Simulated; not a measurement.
The cost of calculations on BeSiN2

The system is a crystal of composition BeSiN2. A run at the G₀W₀@PBE level (4 atoms, 6×6×4 k mesh) needed 4.2 min, on 2 threads of an Arm Neoverse V2. Every run below took under five minutes.

Cell: 4 atoms, space group P-4m2, edges of 2.868, 2.868 and 4.024 Å, angles of 90°, 8.28 Å³ per atom. Single points, run with an electronic-structure code. Settings: no spin polarisation. Hardware for each run: 2 threads of an Arm Neoverse V2.

Method    Basis        k mesh  Gap (eV)  Pressure (GPa)  Largest force (eV/Å)  Wall time  Notes
PBE       PAW, 420 eV  8×8×6   3.44      4.9             0.277                 2.3 s      also forces, stress, bands on a path and fields on a grid
r²SCAN    PAW, 500 eV  8×8×6   4.04      0.0             0.004                 3.8 s      also forces, stress and bands on a path
HF        PAW, 420 eV  6×6×4   12.43     −1.8            0.590                 34 s       also forces, stress and bands on a path
HSE06     PAW, 420 eV  6×6×4   4.71      −1.5            0.001                 27 s       also forces, stress and bands on a path
PBE0      PAW, 420 eV  6×6×4   5.46      −1.5            0.012                 27 s       also forces, stress and bands on a path
G₀W₀@PBE  PAW, 420 eV  6×6×4   5.03      –               –                     4.2 min    245 empty bands; screening to 220 eV; contour deformation

No ratio to PBE is drawn for the higher levels, since the runs differ in settings. The 5.03 eV of G₀W₀@PBE is a quasiparticle gap; its starting point has 3.44 eV.

The starting cell is the same as above. Relaxation of cell and atoms, computed with an electronic-structure code. Further output: fields on a grid. Settings: plane waves to 420 eV with PAW; a 6×6×4 k mesh; no spin polarisation. HSE06 took 41 s on 2 threads of an Arm Neoverse V2. Result: relaxed volume 8.23 Å³/atom, gap 4.72 eV.

Starting cell: 4 atoms, space group P-4m2, edges of 2.886, 2.886 and 4.048 Å, angles of 90°, 8.43 Å³ per atom. Relaxations of cell and atoms, computed with an electronic-structure code. Settings: an 8×8×6 k mesh; no spin polarisation. Hardware for each run: 2 threads of an Arm Neoverse V2.

Method  Basis        Relaxed volume (Å³/atom)  Gap (eV)  Wall time  Notes
PBEsol  PAW, 420 eV  8.28                      3.28      8.4 s      also fields on a grid
r²SCAN  PAW, 500 eV  8.28                      4.04      12 s

No cost ratio is given, since the runs differ in settings.

The G₀W₀@PBE run was launched with:
    dft run input.yaml --threads 2 --pin off --max-ram 2211MiB --backend cpu --events-out ev --progress --plain --runs-dir out

Each time is the wall time of a single run on a host shared with other jobs, which makes it rough. The times of the program are those of a development build of December 2026. Gaps are read on the k mesh, which can miss the band edges. The results hold for the settings shown, and need not be converged.
